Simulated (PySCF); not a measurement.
# How long does PBE0 take for C6H6FPS?

C6H6FPS (SMILES CC(F)=Pc1ccsc1) has 15 atoms, and is taken here as neutral and with spin multiplicity 1. An NMR calculation at the PBE0/pcSseg-1 level (197 basis functions) finished in 32 s in PySCF, on 1 thread of an Arm Neoverse V2.

Neighbour distances include: C–S 1.71 to 1.72 Å, C–P 1.68 to 1.82 Å, C–F 1.36 Å, C–C 1.35 to 1.49 Å. NMR calculations with field gradients and a triplet excitation, computed with PySCF 2.14.0 (with in-house routines). Settings: pcSseg-1 (197 functions); density fitting. Each run used 1 thread of an Arm Neoverse V2.

| Method | Mean C shielding (ppm) | Mean H shielding (ppm) | HOMO–LUMO gap (eV) | Wall time |
| --- | --- | --- | --- | --- |
| B97-D | 54.9 | 26.99 | 3.23 | 43 s |
| PBE0 | 54.1 | 26.75 | 4.99 | 32 s |

No cost ratio is given, since the runs differ in settings.

Times are wall-clock times, each measured once on a shared host, where other jobs can slow it. The results hold for the settings shown, and need not be converged.
